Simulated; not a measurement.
# How long does CCSD(T) take for C2H7ClSi2?

C2H7ClSi2 (SMILES C=C(Cl)[SiH2][SiH3]) has 12 atoms, and is taken here as neutral and with spin multiplicity 1. A run at the CCSD(T)/def2-TZVPP level (286 basis functions) needed 71 s, on 4 threads of an AMD EPYC 9R45 (Zen 5).

Neighbour distances include: Si–Si 2.34 Å, C–Cl 1.74 Å, Si–C 1.87 Å, C–C 1.33 Å. Single points, computed with an electronic-structure code. Each run used 4 threads of an AMD EPYC 9R45 (Zen 5).

| Method | Basis | Energy (hartree) | Correlation energy (hartree) | HOMO–LUMO gap (eV) | Dipole (D) | Wall time | Notes |
| --- | --- | --- | --- | --- | --- | --- | --- |
| PBE-D4 | def2-TZVPP (286 functions) | −1119.04847 | – | 4.67 | 1.15 | 1.4 s | also forces |
| r²SCAN-D4 | def2-TZVPP (286 functions) | −1119.50823 | – | 5.06 | 1.26 | 2.2 s | also forces |
| PBE0-D4 | def2-TZVPP (286 functions) | −1119.15323 | – | 6.73 | – | 1.7 s |  |
| ωB97M-V | def2-TZVPP (286 functions) | −1119.52281 | – | 10.91 | 1.30 | 6.0 s | also forces |
| ωB97X-V | def2-TZVPP (286 functions) | −1119.45798 | – | 11.18 | – | 3.9 s |  |
| B2PLYP | def2-TZVPP (286 functions) | −1119.18973 | – | – | – | 3.0 s | 17 frozen orbitals |
| MP2 | def2-QZVPP (534 functions) | −1118.06611 | −0.82170 | – | – | 12 s | 17 frozen orbitals |
| CCSD(T) | def2-TZVPP (286 functions) | −1118.07990 | −0.86948 | – | – | 71 s | 17 frozen orbitals |

With matching settings and hardware, r²SCAN-D4/def2-TZVPP took about 1.5 times as long as PBE-D4/def2-TZVPP, and ωB97M-V/def2-TZVPP about 4.1 times. No ratio to PBE-D4/def2-TZVPP is drawn for the other higher levels, since the runs differ in settings.

The CCSD(T)/def2-TZVPP run was launched with `dft run in.yaml --threads 4 --pin off --events-out ev --progress --plain --max-ram 10444MiB`.

Times are wall-clock times, each measured once on a shared host, where other jobs can slow it. The times of the program are those of a development build of December 2026. Unless noted, its times include a search for a lower state from other starts. The results hold for the settings shown, and need not be converged.
